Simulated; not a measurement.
C5H12NO: results and run times by method

C5H12NO (SMILES CC(=O)CC(C)[NH3+]) has 19 atoms, and is taken here with a charge of +1 and with spin multiplicity 1. A run at the CCSD(T)/def2-SVP level (158 basis functions) finished in 47 s, on 4 threads of an Arm Neoverse V2. Every run below took under a minute.

Neighbour distances include: C–O 1.23 Å, C–N 1.52 Å, C–C 1.49 to 1.53 Å, N–H 1.03 to 1.07 Å. Single points, run with an electronic-structure code. Hardware for each run: 4 threads of an Arm Neoverse V2.

Method   Basis                       Energy (hartree)  Correlation energy (hartree)  Wall time  Notes
MP2      def2-TZVPP (385 functions)  −326.86161        −1.29474                      11 s       7 frozen orbitals
CCSD(T)  def2-SVP (158 functions)    −326.36436        −1.16511                      47 s       7 frozen orbitals

No cost ratio is given, since the runs differ in settings.

Another geometry was used too. Neighbour distances include: C–O 1.22 Å, C–N 1.50 Å, C–C 1.48 to 1.53 Å, N–H 1.02 to 1.09 Å. Single point, run with an electronic-structure code. Settings: def2-SVP (158 functions); no search from other starts. r²SCAN-D4 took 1.9 s on 4 threads of an Arm Neoverse V2. Result: energy −327.08193 hartree.

The CCSD(T)/def2-SVP run was launched with:
    dft run input.yaml --threads 4 --pin off --max-ram 7830MiB --events-out events.jsonl --progress --plain --runs-dir runs

Each time is the wall time of a single run on a shared host, where other jobs can slow it. The program was a development build of December 2026, and later builds may differ in speed. Unless noted, its times include a search for a lower state from other starts. The results hold for the settings shown, and need not be converged.
